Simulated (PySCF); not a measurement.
# C2H4LiO3S: results and run times by method

C2H4LiO3S has 11 atoms, and is taken here with a charge of +1 and with spin multiplicity 1. A run at the B3LYP-D3(BJ)/def2-TZVP level (230 basis functions) finished in 11 s in PySCF, on 1 thread of an AMD EPYC 7B13 (Zen 3). Every run below took under a minute.

Neighbour distances include: S–O 1.49 to 1.71 Å, Li–S 2.65 Å, C–O 1.44 Å, C–C 1.52 Å. Single points, computed with PySCF 2.14.0 (with in-house routines). Settings: def2-TZVP (230 functions); density fitting. Each one ran with 1 thread of an AMD EPYC 7B13 (Zen 3).

| Method | Energy (hartree) | HOMO–LUMO gap (eV) | Wall time |
| --- | --- | --- | --- |
| B3LYP-D3(BJ) | −709.97988 | 7.09 | 11 s |
| LC-ωPBE | −709.62802 | 12.72 | 28 s |
| PBE0-D3(BJ) | −709.46363 | 7.58 | 11 s |

Each time is the wall time of a single run on a shared host, where other jobs can slow it. Results belong to these settings; their convergence is not shown here.
